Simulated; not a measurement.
# B2H2O2F4 at 11 levels of theory: results, times and hardware

B2H2O2F4 (SMILES F[B-]1(F)[OH+][B-](F)(F)[OH+]1) has 10 atoms, and is taken here as neutral and with spin multiplicity 1. A run at the CCSD(T)/def2-TZVPP level (276 basis functions) finished in 6.9 min, on 8 threads of an Arm Neoverse V1. Every run below took under ten minutes.

Neighbour distances: B–F 1.33 to 1.35 Å, B–O 1.55 Å, O–H 0.96 Å. Single points, computed with an electronic-structure code. Hardware for each run: 8 threads of an Arm Neoverse V1.

| Method | Basis | Energy (hartree) | Correlation energy (hartree) | HOMO–LUMO gap (eV) | Dipole (D) | Wall time | Notes |
| --- | --- | --- | --- | --- | --- | --- | --- |
| BLYP-D4 | def2-TZVPP (276 functions) | −601.29237 | – | 8.02 | – | 1.7 s |  |
| revPBE-D4 | def2-TZVPP (276 functions) | −601.15956 | – | 8.15 | – | 1.6 s |  |
| B97M-V | def2-TZVPP (276 functions) | −601.19440 | – | 9.05 | – | 6.5 s |  |
| r²SCAN-D4 | def2-TZVPP (276 functions) | −601.10084 | – | 9.35 | 1.92 | 3.8 s | also forces |
| CAM-B3LYP-D4 | def2-TZVPP (276 functions) | −601.21080 | – | 13.30 | – | 2.8 s |  |
| HSE06-D4 | def2-TZVPP (276 functions) | −600.73374 | – | 10.23 | – | 2.8 s |  |
| PBE0-D4 | def2-TZVPP (276 functions) | −600.75944 | – | 11.01 | – | 2.4 s |  |
| B2PLYP | def2-TZVPP (276 functions) | −601.01542 | – | – | – | 5.0 s | 8 frozen orbitals |
| MP2 | def2-QZVPP (516 functions) | −600.50846 | −1.82194 | – | – | 21 s | 8 frozen orbitals |
| RPA@PBE | def2-TZVPP (276 functions) | −601.06522 | −2.49697 | – | – | 5.0 s | 8 frozen orbitals |
| CCSD(T) | def2-TZVPP (276 functions) | −600.39306 | −1.73270 | – | – | 6.9 min | 8 frozen orbitals |

On like hardware and at like settings, B2PLYP/def2-TZVPP took about 2.9 times as long as BLYP-D4/def2-TZVPP, RPA@PBE/def2-TZVPP about 2.9 times and CCSD(T)/def2-TZVPP about 240 times. No ratio to BLYP-D4/def2-TZVPP is drawn for r²SCAN-D4/def2-TZVPP or MP2/def2-QZVPP, since the runs differ in settings.

The CCSD(T)/def2-TZVPP run was launched with `dft run in.yaml --threads 8 --pin off --events-out ev --progress --plain --max-ram 18278MiB`.

Times are wall-clock times, each measured once on a host shared with other jobs, which makes it rough. The times of the program are those of a development build of December 2026. Unless noted, its times include a search for a lower state from other starts. The results hold for the settings shown, and need not be converged.
